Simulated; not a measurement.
# BSi2H3F: results and run times by method

BSi2H3F has 7 atoms, and is taken here as neutral and with spin multiplicity 2. A run at the r²SCAN-D4/def2-SVP level (79 basis functions) needed 2.4 s, on 1 thread of an Intel Xeon 6975P-C (Granite Rapids). Every run below took under ten seconds.

Neighbour distances include: Si–Si 2.25 Å, B–Si 1.99 Å, B–F 1.49 Å, Si–H 1.49 Å. Single points, computed with an electronic-structure code. Settings: unrestricted. Hardware for each run: 1 thread of an Intel Xeon 6975P-C (Granite Rapids).

| Method | Basis | Energy (hartree) | Wall time | Notes |
| --- | --- | --- | --- | --- |
| r²SCAN-D4 | def2-SVP (79 functions) | −704.99150 | 2.4 s | no search from other starts |
| HF | STO-3G (31 functions) | −695.24538 | 0.42 s |  |

No ratio is drawn from the two times, since the runs differ in settings.

The r²SCAN-D4/def2-SVP run was launched with `dft run input.yaml --threads 1 --pin off --max-ram 2610MiB --events-out events.jsonl --progress --plain --runs-dir runs`.

Times are wall-clock times, each measured once on a shared host, where other jobs can slow it. The times of the program are those of a development build of December 2026. Unless noted, its times include a search for a lower state from other starts. The results hold for the settings shown, and need not be converged.
